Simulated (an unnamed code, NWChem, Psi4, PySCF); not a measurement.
# What PBE and CCSD(T) cost for C2H5F

C2H5F has 8 atoms, and is taken here with a charge of −1 and with spin multiplicity 2. A run at the CCSD(T)/aug-cc-pVDZ level (114 basis functions) needed 1.8 min in the unnamed code, on 1 thread of an Intel Xeon Platinum 8375C (Ice Lake).

Neighbour distances: C–F 1.39 Å, C–C 1.50 Å, C–H 1.09 Å. Single points, run with the unnamed code. Settings: aug-cc-pVDZ (114 functions); unrestricted. Each run used 1 thread of an Intel Xeon Platinum 8375C (Ice Lake).

| Method | Energy (hartree) | Correlation energy (hartree) | Wall time | Notes |
| --- | --- | --- | --- | --- |
| BLYP | −178.99560 | – | 69 s |  |
| PBE | −178.85058 | – | 50 s |  |
| r²SCAN | −178.96157 | – | 53 s |  |
| HF | −178.06896 | – | 20 s |  |
| HSE06 | −178.85682 | – | 74 s |  |
| PBE0 | −178.86537 | – | 48 s |  |
| ωB97M-V | −178.96898 | – | 92 s |  |
| PBE-QIDH | −178.80511 | – | 31 s | 3 frozen orbitals |
| MP2 | −178.57958 | −0.51062 | 18 s | 3 frozen orbitals |
| RPA@PBE | −178.87552 | −0.83583 | 67 s | 3 frozen orbitals |
| CCSD(T) | −178.62935 | −0.56039 | 1.8 min | 3 frozen orbitals |

No ratio to PBE is drawn for the higher levels, because of different settings or searches for a lower state. The highest filled level lies above zero in at least one run, where the extra charge is then held only by the finite basis. MP2 gives 91 % of the correlation energy of CCSD(T).

The geometry is the same as above. Single points, computed with Psi4 1.11. Settings: aug-cc-pVDZ (114 functions); unrestricted.

| Method | Energy (hartree) | Correlation energy (hartree) | Notes |
| --- | --- | --- | --- |
| PBE | −178.85058 | – |  |
| r²SCAN | −178.96158 | – |  |
| HF | −178.06896 | – |  |
| ωB97X-V | −178.99406 | – |  |
| B2PLYP | −178.89228 | – | 3 frozen orbitals; density fitting for correlation |
| MP2 | −178.57958 | −0.51062 | 3 frozen orbitals |

No ratio to PBE is drawn for the higher levels, since the runs differ in hardware or settings. The highest filled level lies above zero in at least one run, where the extra charge is then held only by the finite basis.

The geometry is the same as above. Single points, computed with PySCF 2.14.0. Settings: aug-cc-pVDZ (114 functions); unrestricted. Each one ran with 1 thread of an Arm Neoverse V2.

| Method | Energy (hartree) | Notes |
| --- | --- | --- |
| PBE | −178.85058 |  |
| r²SCAN | −178.96157 |  |
| B3LYP | −179.06389 |  |
| B2PLYP | −178.89228 | 3 frozen orbitals |

The highest filled level lies above zero in at least one run, where the extra charge is then held only by the finite basis.

The geometry is the same as above. Single points, computed with NWChem 7.3.0. Settings: aug-cc-pVDZ (114 functions); unrestricted.

| Method | Energy (hartree) | Correlation energy (hartree) | Notes |
| --- | --- | --- | --- |
| PBE | −178.85058 | – |  |
| r²SCAN | −178.96156 | – |  |
| HF | −178.06896 | – |  |
| PBE0 | −178.86537 | – |  |
| B2PLYP | −178.89228 | – | 3 frozen orbitals |
| MP2 | −178.57958 | −0.51062 | 3 frozen orbitals |

With matching settings and hardware, PBE0 took about as long as r²SCAN. No ratio to r²SCAN is drawn for B2PLYP or MP2, since the runs differ in hardware or settings. The highest filled level lies above zero in at least one run, where the extra charge is then held only by the finite basis.

The CCSD(T) run was launched with `dft run in.yaml --threads 1 --pin off --max-ram 3480MiB --events-out events.jsonl --progress --plain --runs-dir runs`.

Times are wall-clock times, each measured once on a host shared with other jobs, which makes it rough. The times of the unnamed code are those of a development build of December 2026. Unless noted, its times include a search for a lower state from other starts. The results hold for the settings shown, and need not be converged.
